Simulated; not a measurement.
# Mo17Te37: results and run times by method

The system is a supercell of composition Mo17Te37. A run at the HSE06 level (54 atoms, 1×1×1 shifted k mesh) finished in 2.3 min, on one NVIDIA H100 GPU and 2 threads of an AMD EPYC 7R13 (Zen 3), building on an earlier run. Every run below took under five minutes.

Cell: 54 atoms, edges of 10.419, 10.419 and 13.773 Å, angles of 90°, 90° and 120°, 23.98 Å³ per atom. Single points with forces, run with an electronic-structure code. Settings: a 1×1×1 shifted k mesh; spin-polarised; total moment held. Each run used one NVIDIA H100 GPU and 2 threads of an AMD EPYC 7R13 (Zen 3).

| Method | Basis | Gap (eV) | Largest force (eV/Å) | Net moment (μB) | Wall time | Notes |
| --- | --- | --- | --- | --- | --- | --- |
| PBE | PAW (an earlier set), 550 eV | none | 0.003 | 2.00 | 8.7 s |  |
| r²SCAN | PAW (an earlier set), 500 eV | 0.12 | 0.362 | 2.00 | 19 s |  |
| HSE06 | PAW (an earlier set), 420 eV | – | 0.598 | – | 2.3 min | started from an earlier run; also populations, field gradients and analysis of states |

No ratio to PBE is drawn for r²SCAN or HSE06, since the runs differ in settings. At one k point in this cell, the results of HSE06 may be off.

Times are wall-clock times, each measured once on a shared host, where other jobs can slow it. Other jobs may have used the GPU too. The times of the program are those of a development build of December 2026. With spin, its times can include a search for a lower state. Gaps lie between the cell's highest filled and lowest empty level on the k mesh. The 1×1×1 mesh is coarse, and a denser one would cost more. The results hold for the settings shown, and need not be converged.
